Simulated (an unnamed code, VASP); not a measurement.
NaCu3Se2 at 2 levels of theory: results, times and hardware

The system is a crystal of composition NaCu3Se2. A relaxation of cell and atoms at the r²SCAN+rVV10 level (6 atoms, 6×6×6 k mesh) took 3.3 min in the unnamed code, on 2 threads of an Arm Neoverse V1.

Starting cell: 6 atoms, space group Imm2, edges of 5.187 Å, angles of 120°, 97.9° and 111.3°, 17.24 Å³ per atom. Relaxation of cell and atoms, run with the unnamed code. Settings: plane waves to 500 eV with PAW; a 6×6×6 k mesh; no spin polarisation. r²SCAN+rVV10 took 3.3 min on 2 threads of an Arm Neoverse V1. Result: relaxed volume 17.49 Å³/atom, no gap.

The cell is the same as at the start above. Single point with forces, stress and fields on a grid, run with VASP 6.6.1. Settings: plane waves to 600 eV with PAW (Cu, Na_pv, Se); a 6×6×6 k mesh; no spin polarisation; PBEsol with 1 MPI rank on an Intel Xeon. Result: no gap, pressure 0.3 GPa, largest force 0.032 eV/Å.

The r²SCAN+rVV10 run was launched with:
    dft run input.yaml --threads 2 --pin off --max-ram 2211MiB --backend cpu --events-out ev --progress --plain --runs-dir out

Each time is the wall time of a single run on a host shared with other jobs, which makes it rough. The times of the unnamed code are those of a development build of December 2026. The results hold for the settings shown, and need not be converged.
